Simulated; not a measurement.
# The cost of calculations on CH4AlCl2F

CH4AlCl2F has 9 atoms, and is taken here as neutral and with spin multiplicity 1. A geometry optimisation at the B3LYP-D4/def2-SVP level (102 basis functions) took 60 s, on 2 threads of an Arm Neoverse V1. Every run below took under five minutes.

Neighbour distances at the start: Al–Cl 2.10 to 2.20 Å, Al–C 1.93 Å, F–H 0.93 Å, C–H 1.10 Å. No bond of normal length joins CH3AlCl2 and HF, which come within 2.57 Å. Geometry optimisation, computed with an electronic-structure code. Settings: def2-SVP (102 functions). B3LYP-D4 took 60 s on 2 threads of an Arm Neoverse V1. Result: energy −1302.94604 hartree, dipole 2.28 D.

Neighbour distances at the start: Al–Cl 2.11 Å, Al–C 1.97 Å, F–H 0.93 Å, C–H 1.11 Å. No bond of normal length joins CH3AlCl2 and HF, which come within 2.13 Å. Geometry optimisation, run with an electronic-structure code. Settings: def2-SVP (102 functions). PBE-D4 took 16 s on 2 threads of an Arm Neoverse V2. Result: energy −1302.21014 hartree, dipole 4.43 D.

The B3LYP-D4 run was launched with `dft run input.yaml --threads 2 --pin off --max-ram 3072MiB --backend cpu --events-out ev --progress --plain --runs-dir out`.

Times are wall-clock times, each measured once on a shared host, where other jobs can slow it. The program was a development build of December 2026, and later builds may differ in speed. Unless noted, its times include a search for a lower state from other starts. Results belong to these settings; their convergence is not shown here.
